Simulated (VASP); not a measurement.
# Timings for TaOsAs: PBE, HSE06 and more

The system is a crystal of composition TaOsAs. A run at the HSE06 level (3 atoms, 6×6×6 k mesh) needed 35 min in VASP, with 4 MPI ranks on an Intel Xeon Platinum 8375C (Ice Lake).

Cell: 3 atoms, space group F-43m, edges of 4.176 Å, angles of 60°, 17.16 Å³ per atom. Single points, computed with VASP 6.6.1. Settings: no spin polarisation.
- PBE (plane waves to 600 eV with PAW (As, Os, Ta_pv); 8×8×8 mesh): 23 s with 1 MPI rank on an Intel Xeon Platinum 8488C (Sapphire Rapids); no gap, pressure 4.8 GPa
- r²SCAN (plane waves to 660 eV with PAW (As, Os, Ta_pv); 6×6×6 mesh): 54 s with 1 MPI rank on an Intel Xeon Platinum 8488C (Sapphire Rapids); no gap, pressure 0.8 GPa
- HSE06 (plane waves to 520 eV with PAW (As, Os, Ta_pv); 6×6×6 mesh): 35 min with 4 MPI ranks on an Intel Xeon Platinum 8375C (Ice Lake); no gap, pressure −2.1 GPa

No ratio to PBE is drawn for r²SCAN or HSE06, since the runs differ in hardware or settings. The times of r²SCAN and HSE06 include a first step with PBE, which took 13 s and 8.1 s.

Starting cell: 3 atoms, space group F-43m, edges of 4.202 Å, angles of 60°, 17.49 Å³ per atom. Relaxation of cell and atoms, run with VASP 6.6.1. Settings: plane waves to 660 eV with PAW (As, Os, Ta_pv); a 6×6×6 k mesh; no spin polarisation. r²SCAN took 2.9 min with 1 MPI rank on an Intel Xeon Platinum 8488C (Sapphire Rapids). Result: relaxed volume 17.22 Å³/atom, no gap.

The time of r²SCAN includes a first relaxation with PBE, which took 31 s.

Each step of the HSE06 run was launched with `mpirun -np 4 vasp_std > vasp.out`.

Each time is the wall time of a single run on a host shared with other jobs, which makes it rough. The results hold for the settings shown, and need not be converged.
